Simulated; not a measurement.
# What PBE and CCSD(T) cost for MoS2

MoS2 has 3 atoms, and is taken here as neutral and with spin multiplicity 1. A run at the CCSD(T)/def2-TZVPP level (140 basis functions) finished in 18 s, on 4 threads of an Arm Neoverse V2, building on an earlier run. Every run below took under a minute.

Neighbour distances: Mo–S 2.22 Å, S–S 2.06 Å. Single points, computed with an electronic-structure code. Settings: no search from other starts; core potential; started from an earlier run. Each run used 4 threads of an Arm Neoverse V2.
- PBE-D4 (def2-TZVP, 114 functions; also forces): 1.1 s; energy −864.24178 hartree, dipole 2.90 D
- r²SCAN-D4 (def2-TZVP, 114 functions): 2.2 s; energy −864.51417 hartree, HOMO–LUMO gap 0.30 eV
- BHLYP-D4 (def2-TZVP, 114 functions): 2.9 s; energy −864.41618 hartree, HOMO–LUMO gap 4.47 eV
- PBE0-D4 (def2-TZVP, 114 functions): 2.4 s; energy −864.25125 hartree, HOMO–LUMO gap 2.44 eV
- r²SCAN0-D4 (def2-TZVP, 114 functions): 5.5 s; energy −864.44853 hartree, HOMO–LUMO gap 2.71 eV
- CCSD(T) (def2-TZVPP, 140 functions; 10 frozen orbitals): 18 s; energy −863.41960 hartree, correlation energy −0.87826 hartree

No ratio to PBE-D4/def2-TZVP is drawn for the higher levels, since the runs differ in settings. The T1 diagnostic reaches 0.057, so coupled cluster is less dependable here than usual.

The CCSD(T)/def2-TZVPP run was launched with `dft run in.yaml --threads 4 --pin off --events-out ev --progress --plain --max-ram 3916MiB`.

Each time is the wall time of a single run on a shared host, where other jobs can slow it. The program was a development build of December 2026, and later builds may differ in speed. Results belong to these settings; their convergence is not shown here.
